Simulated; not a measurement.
# The cost of calculations on ZrCu34

The system is a supercell of composition ZrCu34. A run at the r²SCAN level (35 atoms, 3×3×2 k mesh) took 9.1 s, on one NVIDIA H100 GPU and 2 threads of an AMD EPYC 7R13 (Zen 3). Every run below took under ten seconds.

Cell: 35 atoms, edges of 7.701, 7.701 and 10.268 Å, angles of 60°, 12.30 Å³ per atom. Single points with forces, run with an electronic-structure code. Settings: a 3×3×2 k mesh; no spin polarisation. Each one ran with one NVIDIA H100 GPU and 2 threads of an AMD EPYC 7R13 (Zen 3).
- LDA (plane waves to 420 eV with PAW (an earlier set)): 9.2 s; no gap, largest force 0.132 eV/Å
- PBEsol (plane waves to 420 eV with PAW (an earlier set)): 4.5 s; no gap, largest force 0.056 eV/Å
- r²SCAN (plane waves to 500 eV with PAW (an earlier set)): 9.1 s; no gap, largest force 0.089 eV/Å

No ratio to LDA is drawn for r²SCAN, since the runs differ in settings.

Times are wall-clock times, each measured once on a host shared with other jobs, which makes it rough. Other jobs may have used the GPU too. The program was a development build of December 2026, and later builds may differ in speed. Results belong to these settings; their convergence is not shown here.
